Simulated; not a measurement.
# What HF and r²SCAN cost for InGeSi2H

InGeSi2H has 5 atoms, and is taken here as neutral and with spin multiplicity 1. A run at the r²SCAN-D4/def2-SVP level (99 basis functions) took 2.8 s, on 1 thread of an Intel Xeon 6975P-C (Granite Rapids). Every run below took under ten seconds.

Neighbour distances: In–Ge 3.02 Å, Ge–Si 2.28 Å, Si–Si 2.24 Å. No bond of normal length joins InGeSi2 and H, which come within 2.32 Å. Single points, computed with an electronic-structure code. Each run used 1 thread of an Intel Xeon 6975P-C (Granite Rapids).

| Method | Basis | Energy (hartree) | HOMO–LUMO gap (eV) | Wall time | Notes |
| --- | --- | --- | --- | --- | --- |
| r²SCAN-D4 | def2-SVP (99 functions) | −2846.20356 | 1.07 | 2.8 s | no search from other starts; core potential |
| HF | STO-3G (64 functions) | −8306.12413 | – | 2.6 s |  |

No ratio is drawn from the two times, since the runs differ in settings.

The r²SCAN-D4/def2-SVP run was launched with `dft run input.yaml --threads 1 --pin off --max-ram 2610MiB --events-out events.jsonl --progress --plain --runs-dir runs`.

Each time is the wall time of a single run on a host shared with other jobs, which makes it rough. The times of the program are those of a development build of December 2026. Unless noted, its times include a search for a lower state from other starts. The results hold for the settings shown, and need not be converged.
